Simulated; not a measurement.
# C3H3FO2: results and run times by method

C3H3FO2 (SMILES O=CC1(F)CO1) has 9 atoms, and is taken here as neutral and with spin multiplicity 1. A run at the CCSD(T)/def2-SVP level (99 basis functions) finished in 22 s, on 2 threads of an AMD EPYC (Zen 3). Every run below took under a minute.

Neighbour distances: C–F 1.35 Å, C–O 1.20 to 1.42 Å, C–C 1.46 to 1.51 Å, C–H 1.10 to 1.12 Å. Single points, computed with an electronic-structure code. Each run used 2 threads of an AMD EPYC (Zen 3).

| Method | Basis | Energy (hartree) | Correlation energy (hartree) | Wall time | Notes |
| --- | --- | --- | --- | --- | --- |
| MP2 | def2-TZVPP (228 functions) | −365.78199 | −1.18097 | 13 s | 6 frozen orbitals |
| CCSD(T) | def2-SVP (99 functions) | −365.15191 | −0.99155 | 22 s | 6 frozen orbitals |

No cost ratio is given, since the runs differ in settings.

Another geometry was used too. Neighbour distances: C–F 1.36 Å, C–O 1.19 to 1.40 Å, C–C 1.47 to 1.50 Å, C–H 1.08 to 1.10 Å. Single point, run with an electronic-structure code. Settings: def2-SVP (99 functions); no search from other starts. r²SCAN-D4 took 2.5 s on 2 threads of an AMD EPYC (Zen 3). Result: energy −365.88570 hartree, HOMO–LUMO gap 4.13 eV.

The CCSD(T)/def2-SVP run was launched with `dft run input.yaml --threads 2 --pin off --max-ram 5220MiB --events-out events.jsonl --progress --plain --runs-dir runs`.

Each time is the wall time of a single run on a shared host, where other jobs can slow it. The times of the program are those of a development build of December 2026. Unless noted, its times include a search for a lower state from other starts. Results belong to these settings; their convergence is not shown here.
